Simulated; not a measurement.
# Timings for CH5ClGeOSe: PBE, CCSD(T) and more

CH5ClGeOSe (SMILES C[O][GeH]([Cl])[SeH]) has 10 atoms, and is taken here as neutral and with spin multiplicity 1. A run at the CCSD(T)/def2-TZVPP level (270 basis functions) took 16 s, on one NVIDIA H100 GPU and 2 threads of an AMD EPYC 7R13 (Zen 3).

Neighbour distances include: Ge–Se 2.35 Å, Ge–Cl 2.15 Å, Ge–O 1.76 Å, C–O 1.41 Å. Single points, computed with an electronic-structure code.

| Method | Basis | Energy (hartree) | Correlation energy (hartree) | HOMO–LUMO gap (eV) | Dipole (D) | Wall time | Hardware | Notes |
| --- | --- | --- | --- | --- | --- | --- | --- | --- |
| PBE-D4 | def2-TZVPP (270 functions) | −5054.25236 | – | 4.39 | 0.94 | 5.5 s | 2 threads, AMD EPYC 7R13 (Zen 3) | also forces |
| r²SCAN-D4 | def2-TZVPP (270 functions) | −5055.13700 | – | 4.90 | 0.95 | 10 s | 2 threads, AMD EPYC 7R13 (Zen 3) | also forces |
| B3LYP-D4 | def2-TZVPP (270 functions) | −5055.35878 | – | 5.95 | 0.97 | 14 s | 2 threads, AMD EPYC 7R13 (Zen 3) | also forces |
| PBE0-D4 | def2-TZVPP (270 functions) | −5054.42654 | – | 6.49 | – | 8.5 s | 2 threads, AMD EPYC 7R13 (Zen 3) |  |
| ωB97M-V | def2-TZVPP (270 functions) | −5054.92303 | – | 10.62 | 0.93 | 25 s | 2 threads, AMD EPYC 7R13 (Zen 3) | also forces |
| B2PLYP | def2-TZVPP (270 functions) | −5054.28108 | – | – | – | 14 s | 2 threads, AMD EPYC 7R13 (Zen 3) | 25 frozen orbitals |
| MP2 | def2-QZVPP (512 functions) | −5052.35625 | −1.74375 | – | – | 10 s | 1 × NVIDIA H100 + 2 threads, AMD EPYC 7R13 (Zen 3) | 25 frozen orbitals |
| CCSD(T) | def2-TZVPP (270 functions) | −5051.71263 | −1.20767 | – | – | 16 s | 1 × NVIDIA H100 + 2 threads, AMD EPYC 7R13 (Zen 3) | 25 frozen orbitals |

At the same numerical settings on the same kind of machine, r²SCAN-D4/def2-TZVPP took about 1.8 times as long as PBE-D4/def2-TZVPP, and ωB97M-V/def2-TZVPP about 4.4 times. No ratio to PBE-D4/def2-TZVPP is drawn for some of the others, since the runs differ in hardware or settings.

Neighbour distances at the start include: Ge–Se 2.36 Å, Ge–Cl 2.12 Å, Ge–O 1.75 Å, C–O 1.41 Å. Geometry optimisation, computed with an electronic-structure code. Settings: def2-TZVP (225 functions). PBE0-D4 took 2.1 min on one NVIDIA H100 GPU and 2 threads of an AMD EPYC 7R13 (Zen 3). Result: energy −5054.42473 hartree, dipole 0.96 D.

The CCSD(T)/def2-TZVPP run was launched with `dft run in.yaml --threads 2 --pin off --events-out ev --progress --plain --max-ram 32768MiB --backend cuda --devices 0, --max-vram 18GiB`.

Each time is the wall time of a single run on a shared host, where other jobs can slow it. Other jobs may have used the GPU too. The program was a development build of December 2026, and later builds may differ in speed. Unless noted, its times include a search for a lower state from other starts. Results belong to these settings; their convergence is not shown here.
